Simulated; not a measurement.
How long does r²SCAN take for ZnSe5?

The system is a crystal of composition ZnSe5. A run at the r²SCAN level (6 atoms, 12×12×4 k mesh) finished in 53 s, on 1 thread of an Intel Xeon Platinum 8488C (Sapphire Rapids). Every run below took under five minutes.

Cell: 6 atoms, space group P-3m1, edges of 3.903, 3.903 and 9.830 Å, angles of 90°, 90° and 120°, 21.62 Å³ per atom. Single points with forces and stress, computed with an electronic-structure code. Settings: a 12×12×4 k mesh; no spin polarisation. Hardware for each run: 1 thread of an Intel Xeon Platinum 8488C (Sapphire Rapids).

Method  Basis        Gap (eV)  Pressure (GPa)  Largest force (eV/Å)  Wall time  Notes
PBE     PAW, 420 eV  none      0.0             0.005                 2.4 min    also bands on a path, DOS, Bader charges, populations and fields on a grid
r²SCAN  PAW, 500 eV  none      −1.5            0.151                 53 s

No cost ratio is given, since the runs differ in settings.

The r²SCAN run was launched with:
    dft run input.yaml --threads 1 --pin off --max-ram 2560MiB --backend cpu --events-out ev --progress --plain --runs-dir out

Each time is the wall time of a single run on a shared host, where other jobs can slow it. The times of the program are those of a development build of December 2026. The results hold for the settings shown, and need not be converged.
